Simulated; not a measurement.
# Timings for HgS: PBE, HSE06 and more

The system is a slab of composition HgS. A run at the HSE06 level (2 atoms, 6×6×1 k mesh) needed 51 s, on one NVIDIA H100 GPU and 2 threads of an AMD EPYC 7R13 (Zen 3).

Cell: 2 atoms, edges of 4.239, 4.239 and 24.600 Å, angles of 90°, 90° and 120°. Single points with forces, stress and bands on a path, run with an electronic-structure code. Settings: no spin polarisation.

| Method | Basis | k mesh | Gap (eV) | Wall time | Hardware |
| --- | --- | --- | --- | --- | --- |
| PBE | PAW, 420 eV | 12×12×1 | none | 9.0 s | 2 threads, AMD EPYC 7R13 (Zen 3) |
| r²SCAN | PAW, 500 eV | 12×12×1 | 0.24 | 14 s | 2 threads, AMD EPYC 7R13 (Zen 3) |
| HSE06 | PAW, 420 eV | 6×6×1 | 0.86 | 51 s | 1 × NVIDIA H100 + 2 threads, AMD EPYC 7R13 (Zen 3) |
| PBE0 | PAW, 420 eV | 6×6×1 | 1.48 | 52 s | 1 × NVIDIA H100 + 2 threads, AMD EPYC 7R13 (Zen 3) |

No ratio to PBE is drawn for r²SCAN, HSE06 or PBE0, since the runs differ in hardware or settings.

Another structure of this composition, at the start: 2 atoms, edges of 4.278, 4.278 and 24.600 Å, angles of 90°, 90° and 120°. Relaxations of the atoms and part of the cell, run with an electronic-structure code. Settings: a 6×6×1 k mesh; no spin polarisation. Each one ran with one NVIDIA H100 GPU and 2 threads of an AMD EPYC 7R13 (Zen 3).

| Method | Basis | Gap (eV) | Wall time |
| --- | --- | --- | --- |
| LDA | PAW, 420 eV | none | 5.2 s |
| r²SCAN | PAW, 500 eV | 0.23 | 30 s |

No cost ratio is given, since the runs differ in settings.

Starting cell: 2 atoms, edges of 4.239, 4.239 and 24.600 Å, angles of 90°, 90° and 120°. Relaxation of the atoms and part of the cell, computed with an electronic-structure code. Settings: plane waves to 420 eV with PAW; a 6×6×1 k mesh; no spin polarisation. HSE06 took 50 s on one NVIDIA H100 GPU and 2 threads of an AMD EPYC 7R13 (Zen 3). Result: gap 0.86 eV.

The r²SCAN (single point) run was launched with `dft run input.yaml --threads 2 --pin off --max-ram 29491MiB --backend cpu --events-out ev --progress --plain --runs-dir out`.

Each time is the wall time of a single run on a host shared with other jobs, which makes it rough. Other jobs may have used the GPU too. The times of the program are those of a development build of December 2026. Gaps lie between the cell's highest filled and lowest empty level on the k mesh. The results hold for the settings shown, and need not be converged.
